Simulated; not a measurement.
# The cost of calculations on V6H10O20

V6H10O20 has 36 atoms, and is taken here with a charge of −1 and with spin multiplicity 2. A run at the PBE0-D4/def2-SVP level (516 basis functions) took 40 s, on one NVIDIA H100 GPU and 2 threads of an AMD EPYC 7R13 (Zen 3). Every run below took under a minute.

Neighbour distances: V–V 2.61 to 3.35 Å, V–O 1.56 to 2.65 Å, O–O 1.42 Å, O–H 0.98 to 1.12 Å. No bond of normal length joins V5H7O16 and VH3O4, which come within 1.30 Å. Single points, computed with an electronic-structure code. Settings: def2-SVP (516 functions); unrestricted; no search from other starts; density fitting. Each run used one NVIDIA H100 GPU and 2 threads of an AMD EPYC 7R13 (Zen 3).

| Method | Energy (hartree) | Wall time | Notes |
| --- | --- | --- | --- |
| LDA | −7150.56740 | 25 s | started from an earlier run |
| PBE-D4 | −7171.09011 | 25 s | started from an earlier run |
| PBE0-D4 | −7170.74592 | 40 s |  |

No ratio to PBE-D4 is drawn for PBE0-D4, since the runs differ in settings. A busy host probably lengthened the runs of LDA, PBE-D4 and PBE0-D4.

The PBE0-D4 run was launched with `dft run in.yaml --threads 2 --pin off --events-out ev --progress --plain --max-ram 32768MiB --backend cuda --devices 0, --max-vram 18GiB`.

Times are wall-clock times, each measured once on a host shared with other jobs, which makes it rough. Other jobs may have used the GPU too. The times of the program are those of a development build of December 2026. Results belong to these settings; their convergence is not shown here.
